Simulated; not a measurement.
# C2O2S at 3 levels of theory: results, times and hardware

C2O2S (SMILES O=c1oc1=S) has 5 atoms, and is taken here as neutral and with spin multiplicity 1. A run at the CCSD(T)/def2-TZVP level (161 basis functions) finished in 59 s, on 1 thread of an Arm Neoverse V2. Every run below took under five minutes.

Neighbour distances: C–S 1.59 Å, C–O 1.18 to 1.42 Å, C–C 1.42 Å. Single points, computed with an electronic-structure code. Hardware for each run: 1 thread of an Arm Neoverse V2.
- PBE0 (def2-TZVPD, 200 functions; also forces): 7.8 s; energy −624.49869 hartree, HOMO–LUMO gap 4.46 eV, dipole 1.11 D
- CCSD(T) (def2-TZVP, 161 functions; 9 frozen orbitals): 59 s; energy −623.98647 hartree, correlation energy −0.98554 hartree

No ratio is drawn from the two times, since the runs differ in settings.

Another geometry was used too. Neighbour distances: C–S 1.58 Å, C–O 1.17 to 1.42 Å, C–C 1.41 Å. Single point, run with an electronic-structure code. Settings: def2-SVP (74 functions); no search from other starts. r²SCAN-D4 took 1.6 s on 1 thread of an Arm Neoverse V2. Result: energy −624.34263 hartree.

The CCSD(T)/def2-TZVP run was launched with `dft run input.yaml --threads 1 --pin off --max-ram 2610MiB --events-out events.jsonl --progress --plain --runs-dir runs`.

Times are wall-clock times, each measured once on a host shared with other jobs, which makes it rough. The program was a development build of December 2026, and later builds may differ in speed. Unless noted, its times include a search for a lower state from other starts. The results hold for the settings shown, and need not be converged.
